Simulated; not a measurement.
Rb2PbCl6 at 2 levels of theory: results, times and hardware

The system is a crystal of composition Rb2PbCl6. A relaxation of cell and atoms at the r²SCAN level (9 atoms, 5×5×5 k mesh) took 90 s, on 2 threads of an Arm Neoverse V1, building on an earlier run.

Starting cell: 9 atoms, space group Fm-3m, edges of 7.175 Å, angles of 60°, 29.02 Å³ per atom. Relaxation of cell and atoms, computed with an electronic-structure code. Further output: DOS, Bader charges, populations and fields on a grid. Settings: plane waves to 500 eV with PAW; a 5×5×5 k mesh; no spin polarisation; started from an earlier run. r²SCAN took 90 s on 2 threads of an Arm Neoverse V1. Result: relaxed volume 30.31 Å³/atom, gap 1.58 eV.

Starting cell: 9 atoms, space group Fm-3m, edges of 7.267 Å, angles of 60°, 30.15 Å³ per atom. Relaxation of cell and atoms, run with an electronic-structure code. Settings: plane waves to 420 eV with PAW; a 6×6×6 k mesh; no spin polarisation. PBE took 71 s on 1 thread of an Arm Neoverse V1. Result: relaxed volume 32.73 Å³/atom, gap 1.26 eV.

The r²SCAN run was launched with:
    dft run input.yaml --threads 2 --pin off --max-ram 3584MiB --backend cpu --events-out ev --progress --plain --runs-dir out

Each time is the wall time of a single run on a shared host, where other jobs can slow it. The program was a development build of December 2026, and later builds may differ in speed. Gaps are read on the k mesh, which can miss the band edges. Results belong to these settings; their convergence is not shown here.
